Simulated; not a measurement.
# How long does PBE0 take for GaAl2?

GaAl2 has 3 atoms, and is taken here with a charge of −1 and with spin multiplicity 3, which need not be its ground state. A run at the PBE0-D4/def2-TZVPD level (140 basis functions) took 15 s, on 2 threads of an Intel Xeon 6975P-C (Granite Rapids). Every run below took under a minute.

Neighbour distances: Ga–Al 2.52 Å, Al–Al 2.57 Å. Single points, run with an electronic-structure code. Settings: def2-TZVPD (140 functions); unrestricted; no search from other starts. Each one ran with 2 threads of an Intel Xeon 6975P-C (Granite Rapids).
- PBE-D4 (started from an earlier run): 6.0 s; energy −2409.17401 hartree
- r²SCAN-D4 (started from an earlier run): 29 s; energy −2409.65792 hartree
- PBE0-D4: 15 s; energy −2409.24525 hartree

No ratio to PBE-D4 is drawn for r²SCAN-D4 or PBE0-D4, because of different settings or a start from an earlier run. The highest filled level lies above zero in at least one run, where the extra charge is then held only by the finite basis. ⟨S²⟩ of the unrestricted determinant reaches 2.19, against 2.00 for a pure spin state.

The PBE0-D4 run was launched with `dft run in.yaml --threads 2 --pin off --events-out ev --progress --plain --max-ram 4352MiB`.

Times are wall-clock times, each measured once on a shared host, where other jobs can slow it. The times of the program are those of a development build of December 2026. The results hold for the settings shown, and need not be converged.
